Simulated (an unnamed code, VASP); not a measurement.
Ge3Si at 2 levels of theory: results, times and hardware

The system is a periodic cell of composition Ge3Si. A run at the HSE06 level (64 atoms, 1×1×1 k mesh) needed 28 min in VASP, with 8 MPI ranks on an Intel Xeon Platinum 8259CL (Cascade Lake).

Cell: 64 atoms, space group P1, edges of 11.211 Å, angles of 90°, 22.02 Å³ per atom. Single points with forces and stress, run with VASP 6.6.1. Settings: no spin polarisation.

Method  Basis                   k mesh         Gap (eV)  Pressure (GPa)  Largest force (eV/Å)  Wall time  Hardware                                                Notes
PBEsol  PAW (Ge_d, Si), 550 eV  1×1×1 shifted  0.84      0.0             0.025                 5.0 min    4 MPI ranks, Intel Xeon 6975P-C (Granite Rapids)        symmetry off
HSE06   PAW (Ge_d, Si), 520 eV  1×1×1          1.05      0.7             0.090                 28 min     8 MPI ranks, Intel Xeon Platinum 8259CL (Cascade Lake)  PRECFOCK = Fast

No ratio is drawn from the two times, since the runs differ in hardware and settings. The time of HSE06 includes a first step with PBE, which took 3.9 min.

The cell is the same as above. Single point with forces, populations and analysis of states, run with the unnamed code. Settings: plane waves to 420 eV with PAW; a 1×1×1 k mesh; no spin polarisation. HSE06 result: gap 1.03 eV, largest force 0.092 eV/Å.

Each step of the HSE06 (VASP) run was launched with:
    mpirun -np 8 vasp_gam > vasp.out

Each time is the wall time of a single run on a host shared with other jobs, which makes it rough. Gaps are read on the k mesh, which can miss the band edges. The results hold for the settings shown, and need not be converged.
